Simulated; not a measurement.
# The cost of calculations on C4H5FO2S

C4H5FO2S (SMILES O=C1CS(=O)C1CF) has 13 atoms, and is taken here as neutral and with spin multiplicity 1. A run at the r²SCAN-D4/def2-SVP level (141 basis functions) finished in 2.3 s, on 4 threads of an Arm Neoverse V1.

Neighbour distances include: S–O 1.45 Å, C–S 1.87 to 1.90 Å, C–F 1.37 Å, C–O 1.19 Å. Single points, run with an electronic-structure code. Each run used 4 threads of an Arm Neoverse V1.
- r²SCAN-D4 (def2-SVP, 141 functions; no search from other starts): 2.3 s; energy −803.17084 hartree
- HF (STO-3G, 49 functions): 0.24 s; energy −791.22137 hartree

No ratio is drawn from the two times, since the runs differ in settings.

The r²SCAN-D4/def2-SVP run was launched with `dft run input.yaml --threads 4 --pin off --max-ram 7830MiB --events-out events.jsonl --progress --plain --runs-dir runs`.

Times are wall-clock times, each measured once on a shared host, where other jobs can slow it. The times of the program are those of a development build of December 2026. Unless noted, its times include a search for a lower state from other starts. Results belong to these settings; their convergence is not shown here.
